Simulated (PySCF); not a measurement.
# The cost of calculations on Ge2H2OClF

Ge2H2OClF has 7 atoms, and is taken here with a charge of +1 and with spin multiplicity 2. A run at the B2PLYP/6-31G* level (114 basis functions) finished in 2.0 min in PySCF, on 1 thread of an Arm Neoverse V2. Every run below took under five minutes.

Neighbour distances include: Ge–Ge 2.31 Å, Ge–Cl 2.13 Å, Ge–F 1.73 Å, Ge–O 1.81 to 1.82 Å. Single points, run with PySCF 2.14.0. Settings: unrestricted. Each run used 1 thread of an Arm Neoverse V2.

| Method | Basis | Energy (hartree) | Wall time | Notes |
| --- | --- | --- | --- | --- |
| BLYP | 6-31G* (114 functions) | −4789.70194 | 92 s |  |
| PBE | 6-31G* (114 functions) | −4788.62659 | 91 s |  |
| M06-L | 6-31G* (114 functions) | −4789.47499 | 3.2 min |  |
| r²SCAN | 6-31G* (114 functions) | −4789.47385 | 3.4 min |  |
| HF | 3-21G (79 functions) | −4762.25312 | 2.0 s |  |
| B3LYP | 6-31G* (114 functions) | −4789.69884 | 1.8 min |  |
| PBE0 | 6-31G* (114 functions) | −4788.75411 | 1.7 min |  |
| ωB97X | 6-31G* (114 functions) | −4789.64192 | 3.1 min |  |
| B2PLYP | 6-31G* (114 functions) | −4788.57605 | 2.0 min | 25 frozen orbitals |

On like hardware and at like settings, r²SCAN/6-31G* took about 2.2 times as long as PBE/6-31G*, PBE0/6-31G* about 1.1 times and B2PLYP/6-31G* about 1.3 times.

The B2PLYP/6-31G* run was launched with `OMP_NUM_THREADS=1 python input.py`.

Times are wall-clock times, each measured once on a shared host, where other jobs can slow it. The results hold for the settings shown, and need not be converged.
